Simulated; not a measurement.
# How long does PBE0 take for B2N3?

B2N3 has 5 atoms, and is taken here as neutral and with spin multiplicity 2. A run at the PBE0-D4/def2-TZVPD level (185 basis functions) finished in 6.0 s, on 4 threads of an Arm Neoverse V2, building on an earlier run. Every run below took under a minute.

Neighbour distances: B–N 1.32 to 1.34 Å. Single points, run with an electronic-structure code. Settings: unrestricted; no search from other starts. Each run used 4 threads of an Arm Neoverse V2.
- PBE-D4 (def2-TZVPD, 185 functions; started from an earlier run): 43 s; energy −213.64443 hartree
- PBE0-D4 (def2-TZVPD, 185 functions; started from an earlier run): 6.0 s; energy −213.63323 hartree
- r²SCAN50-D3(BJ) (cc-pVTZ-DK, 150 functions; scalar-relativistic; also forces): 39 s; energy −213.80612 hartree, dipole 1.96 D

No ratio to PBE-D4/def2-TZVPD is drawn for PBE0-D4/def2-TZVPD or r²SCAN50-D3(BJ)/cc-pVTZ-DK, because of different settings or a start from an earlier run. ⟨S²⟩ of the unrestricted determinant reaches 1.84, against 0.75 for a pure spin state.

The PBE0-D4/def2-TZVPD run was launched with `dft run in.yaml --threads 4 --pin off --events-out ev --progress --plain --max-ram 3916MiB`.

Times are wall-clock times, each measured once on a shared host, where other jobs can slow it. The program was a development build of December 2026, and later builds may differ in speed. Results belong to these settings; their convergence is not shown here.
